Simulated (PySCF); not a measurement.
C3H4F4O2Se at 2 levels of theory: results, times and hardware

C3H4F4O2Se (SMILES O=[Se](CF)COC(F)(F)F) has 14 atoms, and is taken here as neutral and with spin multiplicity 1. An NMR calculation at the PBE0/pcSseg-1 level (214 basis functions) finished in 27 s in PySCF, on 1 thread of an AMD EPYC 9R45 (Zen 5). Every run below took under a minute.

Neighbour distances include: Se–O 1.64 Å, C–Se 1.99 to 2.00 Å, C–F 1.31 to 1.36 Å, C–O 1.34 to 1.40 Å. NMR calculations, computed with PySCF 2.14.0 (with in-house routines). Settings: pcSseg-1 (214 functions); density fitting. Each run used 1 thread of an AMD EPYC 9R45 (Zen 5).

Method  Mean C shielding (ppm)  Mean H shielding (ppm)  HOMO–LUMO gap (eV)  Wall time  Notes
PBE0    79.2                    26.20                   6.58                27 s       also field gradients
WP04    63.8                    26.58                   5.57                25 s

No cost ratio is given, since the runs differ in settings.

Times are wall-clock times, each measured once on a shared host, where other jobs can slow it. The results hold for the settings shown, and need not be converged.
